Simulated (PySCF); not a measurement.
# How long does B3LYP take for C12H12N6?

C12H12N6 (SMILES NC(=NN=Cc1ncccc1N)c1ccccn1) has 30 atoms, and is taken here as neutral and with spin multiplicity 1. An NMR calculation at the B3LYP/pcSseg-1 level (366 basis functions) took 9.1 min in PySCF, on 1 thread of an Intel Xeon Platinum 8259CL (Cascade Lake).

Neighbour distances include: N–N 1.32 Å, C–N 1.28 to 1.37 Å, C–C 1.38 to 1.47 Å, N–H 1.01 Å. NMR calculations, computed with PySCF 2.14.0 (with in-house routines). Settings: pcSseg-1 (366 functions); density fitting. Each run used 1 thread of an Intel Xeon Platinum 8259CL (Cascade Lake).
- PBE: 11 min; mean C shielding 45.0 ppm, mean H shielding 24.49 ppm, HOMO–LUMO gap 2.60 eV
- B3LYP: 9.1 min; mean C shielding 40.5 ppm, mean H shielding 24.64 ppm, HOMO–LUMO gap 3.99 eV
- PBE0 (also fields on a grid): 8.7 min; mean C shielding 46.1 ppm, mean H shielding 24.41 ppm, HOMO–LUMO gap 4.35 eV

No ratio to PBE is drawn for B3LYP or PBE0, because of different settings or possibly different loads on the hosts. A busy host probably lengthened the runs of PBE, B3LYP and PBE0.

Each time is the wall time of a single run on a shared host, where other jobs can slow it. The results hold for the settings shown, and need not be converged.
